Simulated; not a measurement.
# C4H4BClO: results and run times by method

C4H4BClO (SMILES Bc1cocc1Cl) has 11 atoms, and is taken here as neutral and with spin multiplicity 1. A run at the CCSD(T)/def2-SVP level (122 basis functions) finished in 25 s, on 2 threads of an Arm Neoverse V2.

Neighbour distances include: C–Cl 1.71 Å, C–O 1.33 to 1.36 Å, C–C 1.36 to 1.45 Å, B–C 1.53 Å. Single points, computed with an electronic-structure code. Each one ran with 2 threads of an Arm Neoverse V2.

| Method | Basis | Energy (hartree) | Correlation energy (hartree) | Wall time | Notes |
| --- | --- | --- | --- | --- | --- |
| MP2 | def2-TZVPP (284 functions) | −714.04990 | −1.14114 | 14 s | 11 frozen orbitals |
| CCSD(T) | def2-SVP (122 functions) | −713.45456 | −0.99191 | 25 s | 11 frozen orbitals |

No ratio is drawn from the two times, since the runs differ in settings.

Another geometry was used too. Neighbour distances include: C–Cl 1.70 Å, C–O 1.33 to 1.35 Å, C–C 1.36 to 1.44 Å, B–C 1.53 Å. Single point, computed with an electronic-structure code. Settings: def2-SVP (122 functions); no search from other starts. r²SCAN-D4 took 3.0 s on 2 threads of an Arm Neoverse V2. Result: energy −714.55267 hartree, HOMO–LUMO gap 3.64 eV.

The CCSD(T)/def2-SVP run was launched with `dft run input.yaml --threads 2 --pin off --max-ram 5220MiB --events-out events.jsonl --progress --plain --runs-dir runs`.

Times are wall-clock times, each measured once on a shared host, where other jobs can slow it. The times of the program are those of a development build of December 2026. Unless noted, its times include a search for a lower state from other starts. Results belong to these settings; their convergence is not shown here.
